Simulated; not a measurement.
What HF and r²SCAN cost for C3H2FGa

C3H2FGa has 7 atoms, and is taken here as neutral and with spin multiplicity 1. A run at the r²SCAN-D4/def2-SVP level (98 basis functions) finished in 1.6 s, on 2 threads of an Intel Xeon Platinum 8259CL (Cascade Lake). Every run below took under ten seconds.

Neighbour distances: Ga–C 2.24 to 2.25 Å, C–F 1.31 Å, C–C 1.37 to 1.52 Å. No bond of normal length joins C3FGa, H and H, which come within 0.81 Å. Single points, run with an electronic-structure code. Each run used 2 threads of an Intel Xeon Platinum 8259CL (Cascade Lake).

Method     Basis                    Energy (hartree)  Wall time  Notes
r²SCAN-D4  def2-SVP (98 functions)  −2139.48617       1.6 s      no search from other starts
HF         STO-3G (40 functions)    −2111.97421       1.7 s

No cost ratio is given, since the runs differ in settings.

The r²SCAN-D4/def2-SVP run was launched with:
    dft run input.yaml --threads 2 --pin off --max-ram 4350MiB --events-out events.jsonl --progress --plain --runs-dir runs

Each time is the wall time of a single run on a shared host, where other jobs can slow it. The program was a development build of December 2026, and later builds may differ in speed. Unless noted, its times include a search for a lower state from other starts. Results belong to these settings; their convergence is not shown here.
